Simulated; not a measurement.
# Timings for C6H6ClF: PBE, B3LYP and more

C6H6ClF (SMILES Cl.Fc1ccccc1) has 14 atoms, and is taken here as neutral and with spin multiplicity 1. A geometry optimisation at the B3LYP-D4/def2-TZVP level (290 basis functions) finished in 65 s, on 4 threads of an Intel Xeon Platinum 8375C (Ice Lake).

Neighbour distances at the start: C–F 1.36 Å, C–C 1.40 Å, Cl–H 1.30 Å, C–H 1.10 Å. No bond of normal length joins HCl and C6H5F, which come within 1.99 Å. Geometry optimisations, run with an electronic-structure code.

| Method | Basis | Energy (hartree) | Dipole (D) | Wall time | Hardware |
| --- | --- | --- | --- | --- | --- |
| PBE-D4 | def2-SVP (146 functions) | −791.33315 | 2.60 | 19 s | 4 threads, Intel Xeon Platinum 8488C (Sapphire Rapids) |
| r²SCAN-D4 | def2-TZVP (290 functions) | −792.22979 | 2.83 | 4.2 min | 4 threads, Intel Xeon Platinum 8375C (Ice Lake) |
| HF | 6-31G* (136 functions) | −789.61866 | 3.50 | 66 s | 4 threads, Intel Xeon Platinum 8488C (Sapphire Rapids) |
| B3LYP-D4 | def2-TZVP (290 functions) | −792.47835 | 2.89 | 65 s | 4 threads, Intel Xeon Platinum 8375C (Ice Lake) |
| PBE0-D4 | def2-TZVP (290 functions) | −791.91800 | 2.79 | 93 s | 4 threads, Arm Neoverse V2 |

No ratio to PBE-D4/def2-SVP is drawn for r²SCAN-D4/def2-TZVP, B3LYP-D4/def2-TZVP or PBE0-D4/def2-TZVP, since the runs differ in hardware and settings.

The B3LYP-D4/def2-TZVP run was launched with `dft run input.yaml --threads 4 --pin off --max-ram 10240MiB --backend cpu --events-out ev --progress --plain --runs-dir out`.

Times are wall-clock times, each measured once on a host shared with other jobs, which makes it rough. The program was a development build of December 2026, and later builds may differ in speed. Unless noted, its times include a search for a lower state from other starts. Results belong to these settings; their convergence is not shown here.
